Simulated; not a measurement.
# Si2N at 2 levels of theory: results, times and hardware

The system is a crystal of composition Si2N. A run at the r²SCAN level (6 atoms, 12×12×12 k mesh) needed 15 s, on 1 thread of an AMD EPYC 9R45 (Zen 5). Every run below took under five minutes.

Cell: 6 atoms, space group R-3m, edges of 12.177 Å, angles of 13.5°, 14.28 Å³ per atom. Single points with forces and stress, computed with an electronic-structure code. Settings: a 12×12×12 k mesh; no spin polarisation. Each run used 1 thread of an AMD EPYC 9R45 (Zen 5).

| Method | Basis | Gap (eV) | Pressure (GPa) | Largest force (eV/Å) | Wall time | Notes |
| --- | --- | --- | --- | --- | --- | --- |
| PBE | PAW, 420 eV | none | 0.0 | 0.002 | 60 s | also bands on a path, DOS, Bader charges and populations |
| r²SCAN | PAW, 500 eV | none | −3.0 | 0.430 | 15 s |  |

No ratio is drawn from the two times, since the runs differ in settings.

The r²SCAN run was launched with `dft run input.yaml --threads 1 --pin off --max-ram 2560MiB --backend cpu --events-out ev --progress --plain --runs-dir out`.

Each time is the wall time of a single run on a shared host, where other jobs can slow it. The times of the program are those of a development build of December 2026. The results hold for the settings shown, and need not be converged.
